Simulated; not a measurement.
# How long does PBE0 take for HfAl6?

HfAl6 has 7 atoms, and is taken here with a charge of +1 and with spin multiplicity 2. A run at the PBE0-D4/def2-TZVP level (262 basis functions) finished in 55 s, on 4 threads of an Arm Neoverse V1.

Neighbour distances: Hf–Al 2.76 to 2.86 Å, Al–Al 2.50 to 2.75 Å. Single points, computed with an electronic-structure code. Settings: def2-TZVP (262 functions); unrestricted; no search from other starts; core potential. Each run used 4 threads of an Arm Neoverse V1.

| Method | Energy (hartree) | Wall time | Notes |
| --- | --- | --- | --- |
| PBE-D4 | −1501.64462 | 15 s | started from an earlier run |
| r²SCAN-D4 | −1502.25441 | 1.8 min | started from an earlier run |
| PBE0-D4 | −1501.71006 | 55 s |  |

No ratio to PBE-D4 is drawn for r²SCAN-D4 or PBE0-D4, because of different settings or a start from an earlier run.

The PBE0-D4 run was launched with `dft run in.yaml --threads 4 --pin off --events-out ev --progress --plain --max-ram 8704MiB`.

Times are wall-clock times, each measured once on a host shared with other jobs, which makes it rough. The program was a development build of December 2026, and later builds may differ in speed. Results belong to these settings; their convergence is not shown here.
